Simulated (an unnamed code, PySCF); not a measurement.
# The cost of calculations on AlH2SCl3

AlH2SCl3 has 7 atoms, and is taken here as neutral and with spin multiplicity 1. A run at the CCSD(T)/def2-TZVPP level (238 basis functions) finished in 13 min in PySCF, on 2 threads of an Intel Xeon Platinum 8559C (Emerald Rapids).

Neighbour distances: Al–Cl 2.10 to 2.11 Å, Al–S 2.49 Å, S–H 1.35 Å. Single points, computed with the unnamed code. Settings: def2-TZVP (197 functions); no search from other starts; started from an earlier run. Hardware for each run: 4 threads of an AMD EPYC 9R45 (Zen 5).

| Method | Energy (hartree) | Correlation energy (hartree) | HOMO–LUMO gap (eV) | Dipole (D) | Notes |
| --- | --- | --- | --- | --- | --- |
| LDA | −2015.82864 | – | 5.25 | – |  |
| PBE-D4 | −2021.85554 | – | 5.21 | 4.65 | also forces |
| r²SCAN-D4 | −2022.58741 | – | 5.82 | – |  |
| HF | −2019.41888 | – | 14.45 | – |  |
| B3LYP-D4 | −2022.82191 | – | 7.05 | – |  |
| HSE06-D4 | −2021.98905 | – | 6.83 | – |  |
| PBE0-D4 | −2022.02595 | – | 7.62 | – |  |
| PBE-QIDH | −2021.59391 | – | – | – | 25 frozen orbitals |
| RPA@PBE | −2020.70881 | −1.35103 | – | – | 25 frozen orbitals |
| CCSD(T) | −2020.33652 | −0.91763 | – | – | 25 frozen orbitals |

No ratio to PBE-D4 is drawn for the higher levels, since the runs differ in settings.

Another geometry was used too. Neighbour distances: Al–Cl 2.10 Å, Al–S 2.47 Å, S–H 1.35 Å. Single points, run with PySCF 2.14.0. Settings: def2-TZVPP (238 functions); density fitting. Each run used 2 threads of an Intel Xeon Platinum 8559C (Emerald Rapids).

| Method | Energy (hartree) | Correlation energy (hartree) | HOMO–LUMO gap (eV) | Dipole (D) | Wall time | Notes |
| --- | --- | --- | --- | --- | --- | --- |
| PBE-D4 | −2021.85677 | – | 5.21 | 4.72 | 14 s |  |
| r²SCAN-D4 | −2022.58927 | – | 5.83 | 4.85 | 23 s |  |
| B3LYP-D4 | −2022.82338 | – | 7.05 | 4.80 | 12 s |  |
| PBE-QIDH | −2021.60247 | – | – | – | 13 s | 25 frozen orbitals |
| MP2 | −2020.24867 | −0.82853 | – | – | 3.9 s | 25 frozen orbitals |
| CCSD(T) | −2020.35748 | −0.93734 | – | – | 13 min | 25 frozen orbitals |

At the same numerical settings on the same kind of machine, PBE-QIDH took about 0.88 times as long as PBE-D4, MP2 about 0.27 times and CCSD(T) about 54 times. A ratio under one can come from fewer iterations or a quieter host. MP2 gives 88 % of the correlation energy of CCSD(T).

The CCSD(T)/def2-TZVPP run was launched with `python input.py`.

Times are wall-clock times, each measured once on a shared host, where other jobs can slow it. The unnamed code was a development build of December 2026. The results hold for the settings shown, and need not be converged.
